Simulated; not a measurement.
# The cost of calculations on Ga2F3

Ga2F3 has 5 atoms, and is taken here as neutral and with spin multiplicity 2. A run at the CCSD(T)/def2-SVP level (106 basis functions) took 28 s, on 4 threads of an Arm Neoverse V2, building on an earlier run. Every run below took under a minute.

Neighbour distances: Ga–Ga 2.58 Å, Ga–F 1.78 to 2.01 Å. Single points, computed with an electronic-structure code. Settings: unrestricted; no search from other starts. Each one ran with 4 threads of an Arm Neoverse V2.

| Method | Basis | Energy (hartree) | Correlation energy (hartree) | Dipole (D) | Wall time | Notes |
| --- | --- | --- | --- | --- | --- | --- |
| PBE-D4 | def2-TZVP (189 functions) | −4148.64471 | – | 2.32 | 2.9 s | started from an earlier run; also forces |
| B97M-V | def2-TZVP (189 functions) | −4148.64327 | – | – | 10 s | started from an earlier run |
| r²SCAN-D4 | def2-TZVP (189 functions) | −4149.35760 | – | – | 6.0 s | started from an earlier run |
| HF | STO-3G (51 functions) | −4096.04959 | – | – | 1.6 s |  |
| PBE0-D4 | def2-TZVP (189 functions) | −4148.70436 | – | – | 4.5 s | started from an earlier run |
| ωB97X-V | def2-TZVP (189 functions) | −4149.02809 | – | – | 10 s | started from an earlier run |
| B2PLYP | def2-TZVP (189 functions) | −4148.61401 | – | – | 6.5 s | 21 frozen orbitals; started from an earlier run |
| MP2 | def2-TZVP (189 functions) | −4146.23605 | −1.16694 | – | 3.9 s | 21 frozen orbitals; started from an earlier run |
| CCSD(T) | def2-SVP (106 functions) | −4145.15418 | −0.96594 | – | 28 s | 21 frozen orbitals; started from an earlier run |

No ratio to PBE-D4/def2-TZVP is drawn for the higher levels, since the runs differ in settings. ⟨S²⟩ of the unrestricted determinant reaches 1.94, against 0.75 for a pure spin state.

The CCSD(T)/def2-SVP run was launched with `dft run in.yaml --threads 4 --pin off --events-out ev --progress --plain --max-ram 4787MiB`.

Times are wall-clock times, each measured once on a shared host, where other jobs can slow it. The program was a development build of December 2026, and later builds may differ in speed. The results hold for the settings shown, and need not be converged.
